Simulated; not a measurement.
# The cost of calculations on CH7FOSi3

CH7FOSi3 (SMILES O=C[SiH](F)[SiH2][SiH3]) has 13 atoms, and is taken here as neutral and with spin multiplicity 1. A run at the CCSD(T)/def2-SVP level (131 basis functions) took 20 s, on 2 threads of an Intel Xeon Platinum 8259CL (Cascade Lake). Every run below took under a minute.

Neighbour distances include: Si–Si 2.35 to 2.36 Å, Si–F 1.64 Å, Si–C 1.93 Å, C–O 1.21 Å. Single points, run with an electronic-structure code. Each run used 2 threads of an Intel Xeon Platinum 8259CL (Cascade Lake).
- MP2 (def2-TZVPP, 317 functions; 18 frozen orbitals): 15 s; energy −1084.20505 hartree, correlation energy −1.00196 hartree
- CCSD(T) (def2-SVP, 131 functions; 18 frozen orbitals): 20 s; energy −1083.50465 hartree, correlation energy −0.87985 hartree

No cost ratio is given, since the runs differ in settings.

Another geometry was used too. Neighbour distances include: Si–Si 2.31 to 2.33 Å, Si–F 1.63 Å, Si–C 1.91 Å, C–O 1.21 Å. Single point, run with an electronic-structure code. Settings: def2-SVP (131 functions); no search from other starts. r²SCAN-D4 took 2.6 s on 2 threads of an Intel Xeon Platinum 8259CL (Cascade Lake). Result: energy −1085.25262 hartree, HOMO–LUMO gap 3.14 eV.

The CCSD(T)/def2-SVP run was launched with `dft run input.yaml --threads 2 --pin off --max-ram 5220MiB --events-out events.jsonl --progress --plain --runs-dir runs`.

Each time is the wall time of a single run on a shared host, where other jobs can slow it. The program was a development build of December 2026, and later builds may differ in speed. Unless noted, its times include a search for a lower state from other starts. Results belong to these settings; their convergence is not shown here.
